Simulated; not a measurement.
# C2H3FSiZn at 2 levels of theory: results, times and hardware

C2H3FSiZn has 8 atoms, and is taken here as neutral and with spin multiplicity 1. A run at the r²SCAN-D4/def2-SVP level (106 basis functions) finished in 5.7 s, on 2 threads of an AMD EPYC (Zen 3). Every run below took under a minute.

Neighbour distances include: Zn–Si 2.40 Å, Zn–F 1.77 Å, Si–C 1.85 Å, C–C 1.21 Å. Single points, run with an electronic-structure code. Each one ran with 2 threads of an AMD EPYC (Zen 3).
- r²SCAN-D4 (def2-SVP, 106 functions; no search from other starts): 5.7 s; energy −2246.02597 hartree
- HF (STO-3G, 45 functions): 18 s; energy −2217.23875 hartree

No cost ratio is given, since the runs differ in settings. A busy host probably lengthened the run of HF/STO-3G.

The r²SCAN-D4/def2-SVP run was launched with `dft run input.yaml --threads 2 --pin off --max-ram 4350MiB --events-out events.jsonl --progress --plain --runs-dir runs`.

Times are wall-clock times, each measured once on a shared host, where other jobs can slow it. The program was a development build of December 2026, and later builds may differ in speed. Unless noted, its times include a search for a lower state from other starts. Results belong to these settings; their convergence is not shown here.
